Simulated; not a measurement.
# B2SiHCl at 2 levels of theory: results, times and hardware

B2SiHCl (SMILES [SiH]B=BCl) has 5 atoms, and is taken here as neutral and with spin multiplicity 3, which need not be its ground state. A run at the r²SCAN-D4/def2-SVP level (69 basis functions) finished in 4.2 s, on 1 thread of an Intel Xeon Platinum 8488C (Sapphire Rapids). Every run below took under ten seconds.

Neighbour distances: B–Cl 1.69 Å, B–Si 1.85 Å, B–B 1.47 Å, Si–H 1.48 Å. Single points, computed with an electronic-structure code. Settings: unrestricted. Each one ran with 1 thread of an Intel Xeon Platinum 8488C (Sapphire Rapids).
- r²SCAN-D4 (def2-SVP, 69 functions; no search from other starts): 4.2 s; energy −799.49150 hartree
- HF (STO-3G, 29 functions): 1.2 s; energy −789.32046 hartree

No cost ratio is given, since the runs differ in settings. ⟨S²⟩ of the unrestricted determinant reaches 2.68, against 2.00 for a pure spin state.

The r²SCAN-D4/def2-SVP run was launched with `dft run input.yaml --threads 1 --pin off --max-ram 2610MiB --events-out events.jsonl --progress --plain --runs-dir runs`.

Each time is the wall time of a single run on a shared host, where other jobs can slow it. The times of the program are those of a development build of December 2026. Unless noted, its times include a search for a lower state from other starts. Results belong to these settings; their convergence is not shown here.
